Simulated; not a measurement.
What PBE and PBE0 cost for C6H15AlO

C6H15AlO has 23 atoms, and is taken here as neutral and with spin multiplicity 3, which need not be its ground state. A run at the PBE0-D4/def2-TZVP level (344 basis functions) needed 29 s, on 4 threads of an Intel Xeon Platinum 8488C (Sapphire Rapids). Every run below took under a minute.

Neighbour distances include: Al–O 1.69 Å, Al–C 1.95 Å, C–O 1.40 Å, C–C 1.53 Å. Single points, run with an electronic-structure code. Settings: def2-TZVP (344 functions); unrestricted; no search from other starts. Each one ran with 4 threads of an Intel Xeon Platinum 8488C (Sapphire Rapids).

Method     Energy (hartree)  Wall time  Notes
PBE-D4     −554.79514        8.5 s      started from an earlier run
r²SCAN-D4  −555.12668        16 s       started from an earlier run
PBE0-D4    −554.84552        29 s

No ratio to PBE-D4 is drawn for r²SCAN-D4 or PBE0-D4, because of different settings or a start from an earlier run.

The PBE0-D4 run was launched with:
    dft run in.yaml --threads 4 --pin off --events-out ev --progress --plain --max-ram 4787MiB

Times are wall-clock times, each measured once on a shared host, where other jobs can slow it. The program was a development build of December 2026, and later builds may differ in speed. The results hold for the settings shown, and need not be converged.
